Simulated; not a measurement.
C3H3BrO at 8 levels of theory: results, times and hardware

C3H3BrO (SMILES BrC1=COC1) has 8 atoms, and is taken here as neutral and with spin multiplicity 1. A run at the CCSD(T)/def2-TZVPP level (214 basis functions) needed 99 s, on 4 threads of an Arm Neoverse V2. Every run below took under five minutes.

Neighbour distances: C–Br 1.85 Å, C–O 1.38 to 1.46 Å, C–C 1.33 to 1.50 Å, C–H 1.08 to 1.09 Å. Single points, computed with an electronic-structure code. Each run used 4 threads of an Arm Neoverse V2.

Method     Basis                       Energy (hartree)  Correlation energy (hartree)  HOMO–LUMO gap (eV)  Dipole (D)  Wall time  Notes
PBE-D4     def2-TZVPP (214 functions)  −2764.89562       –                             4.47                0.43        1.8 s      also forces
r²SCAN-D4  def2-TZVPP (214 functions)  −2765.37846       –                             4.89                0.44        3.3 s      also forces
PBE0-D4    def2-TZVPP (214 functions)  −2764.98794       –                             6.63                –           2.1 s
ωB97M-V    def2-TZVPP (214 functions)  −2765.28707       –                             10.92               0.28        8.0 s      also forces
ωB97X-V    def2-TZVPP (214 functions)  −2765.20352       –                             11.12               –           5.5 s
B2PLYP     def2-TZVPP (214 functions)  −2764.96237       –                             –                   –           3.9 s      13 frozen orbitals
MP2        def2-QZVPP (407 functions)  −2764.02588       −1.35366                      –                   –           18 s       13 frozen orbitals
CCSD(T)    def2-TZVPP (214 functions)  −2763.66360       −1.04908                      –                   –           99 s       13 frozen orbitals

On like hardware and at like settings, r²SCAN-D4/def2-TZVPP took about 1.9 times as long as PBE-D4/def2-TZVPP, and ωB97M-V/def2-TZVPP about 4.6 times. No ratio to PBE-D4/def2-TZVPP is drawn for the other higher levels, since the runs differ in settings.

The CCSD(T)/def2-TZVPP run was launched with:
    dft run in.yaml --threads 4 --pin off --events-out ev --progress --plain --max-ram 10444MiB

Times are wall-clock times, each measured once on a host shared with other jobs, which makes it rough. The times of the program are those of a development build of December 2026. Unless noted, its times include a search for a lower state from other starts. Results belong to these settings; their convergence is not shown here.
